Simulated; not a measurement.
# GaAlGeH3F at 3 levels of theory: results, times and hardware

GaAlGeH3F (SMILES [F][AlH][GeH-][GaH+]) has 7 atoms, and is taken here as neutral and with spin multiplicity 1. A run at the CCSD(T)/def2-SVP level (111 basis functions) took 6.9 s, on 2 threads of an Intel Xeon 6975P-C (Granite Rapids). Every run below took under ten seconds.

Neighbour distances include: Ga–Ge 2.34 Å, Al–Ge 2.54 Å, Al–F 1.67 Å, Ge–H 1.68 Å. Single points, computed with an electronic-structure code. Each run used 2 threads of an Intel Xeon 6975P-C (Granite Rapids).

| Method | Basis | Energy (hartree) | Correlation energy (hartree) | HOMO–LUMO gap (eV) | Dipole (D) | Wall time | Notes |
| --- | --- | --- | --- | --- | --- | --- | --- |
| PBE0 | def2-TZVPD (218 functions) | −4345.32730 | – | 4.24 | 2.89 | 6.3 s | also forces |
| MP2 | def2-TZVPP (211 functions) | −4342.62990 | −0.80716 | – | – | 3.9 s | 24 frozen orbitals |
| CCSD(T) | def2-SVP (111 functions) | −4341.81487 | −0.72193 | – | – | 6.9 s | 24 frozen orbitals |

No ratio to PBE0/def2-TZVPD is drawn for MP2/def2-TZVPP or CCSD(T)/def2-SVP, since the runs differ in settings.

The CCSD(T)/def2-SVP run was launched with `dft run input.yaml --threads 2 --pin off --max-ram 4350MiB --events-out events.jsonl --progress --plain --runs-dir runs`.

Each time is the wall time of a single run on a host shared with other jobs, which makes it rough. The program was a development build of December 2026, and later builds may differ in speed. Unless noted, its times include a search for a lower state from other starts. Results belong to these settings; their convergence is not shown here.
